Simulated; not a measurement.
# InSi2H3I at 2 levels of theory: results, times and hardware

InSi2H3I (SMILES [SiH3][Si][In][I]) has 7 atoms, and is taken here as neutral and with spin multiplicity 2. A run at the r²SCAN-D4/def2-SVP level (103 basis functions) took 12 s, on 2 threads of an AMD EPYC (Zen 3). Every run below took under five minutes.

Neighbour distances: In–I 2.87 Å, In–Si 2.96 Å, Si–Si 2.32 Å, Si–H 1.47 to 1.48 Å. Single points, run with an electronic-structure code. Settings: unrestricted. Each one ran with 2 threads of an AMD EPYC (Zen 3).

| Method | Basis | Energy (hartree) | Wall time | Notes |
| --- | --- | --- | --- | --- |
| r²SCAN-D4 | def2-SVP (103 functions) | −1068.57686 | 12 s | no search from other starts; core potential |
| HF | STO-3G (75 functions) | −13106.49367 | 59 s |  |

No cost ratio is given, since the runs differ in settings.

The r²SCAN-D4/def2-SVP run was launched with `dft run input.yaml --threads 2 --pin off --max-ram 4350MiB --events-out events.jsonl --progress --plain --runs-dir runs`.

Times are wall-clock times, each measured once on a shared host, where other jobs can slow it. The program was a development build of December 2026, and later builds may differ in speed. Unless noted, its times include a search for a lower state from other starts. Results belong to these settings; their convergence is not shown here.
